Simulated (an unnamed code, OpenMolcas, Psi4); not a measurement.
# SnH3O2: results and run times by method

SnH3O2 (SMILES [OH][SnH][OH]) has 6 atoms, and is taken here as neutral and with spin multiplicity 4, which need not be its ground state. A run at the CCSD(T)/def2-SVPD level (102 basis functions) finished in 5.0 min in the unnamed code, on 1 thread of an Arm Neoverse V1. Every run below took under ten minutes.

Neighbour distances: Sn–O 1.96 to 1.98 Å, Sn–H 1.75 Å, O–H 0.96 Å. Single points, computed with the unnamed code. Settings: def2-SVPD (102 functions); unrestricted; core potential. Each run used 1 thread of an Arm Neoverse V1.

| Method | Energy (hartree) | Correlation energy (hartree) | Wall time | Notes |
| --- | --- | --- | --- | --- |
| BLYP | −366.14205 | – | 33 s |  |
| PBE | −366.05819 | – | 37 s |  |
| r²SCAN | −366.21791 | – | 54 s |  |
| HF | −364.50251 | – | 23 s |  |
| B3LYP | −366.28063 | – | 41 s |  |
| PBE0 | −366.04968 | – | 40 s |  |
| ωB97M-V | −366.09392 | – | 4.6 min |  |
| B2PLYP | −365.80008 | – | 38 s | 6 frozen orbitals |
| MP2 | −364.96719 | −0.46468 | 17 s | 6 frozen orbitals |
| RPA@PBE | −365.24462 | −0.84720 | 56 s | 6 frozen orbitals |
| CCSD(T) | −365.01400 | −0.51150 | 5.0 min | 6 frozen orbitals |

No ratio to PBE is drawn for the higher levels, because of different settings or searches for a lower state. MP2 gives 91 % of the correlation energy of CCSD(T).

The geometry is the same as above. Single points, computed with Psi4 1.11. Settings: def2-SVPD (102 functions); unrestricted; core potential.

| Method | Energy (hartree) | Correlation energy (hartree) | Dipole (D) | Notes |
| --- | --- | --- | --- | --- |
| PBE | −366.05818 | – | 1.61 | also forces |
| r²SCAN | −366.21805 | – | 1.76 |  |
| TPSSh | −366.13371 | – | 1.80 |  |
| DSD-PBEP86 | −365.47441 | – | – | 6 frozen orbitals; density fitting for correlation |
| MP2 | −364.96719 | −0.46468 | – | 6 frozen orbitals |
| MP3 | −364.98462 | −0.48212 | – | 6 frozen orbitals |

The geometry is the same as above. Single points, computed with OpenMolcas 26.06. Settings: def2-SVPD (102 functions); unrestricted; core potential. Each one ran with 1 thread of an Arm Neoverse V1.

| Method | Energy (hartree) | Dipole (D) |
| --- | --- | --- |
| PBE | −366.05818 | 1.61 |
| r²SCAN | −366.21783 | 1.76 |
| HF | −364.50251 | 2.43 |
| B3LYP | −366.28063 | 1.41 |

The CCSD(T) run was launched with `dft run in.yaml --threads 1 --pin off --max-ram 3480MiB --events-out events.jsonl --progress --plain --runs-dir runs`.

Each time is the wall time of a single run on a host shared with other jobs, which makes it rough. The unnamed code was a development build of December 2026, and later builds may differ in speed. Unless noted, its times include a search for a lower state from other starts. The results hold for the settings shown, and need not be converged.
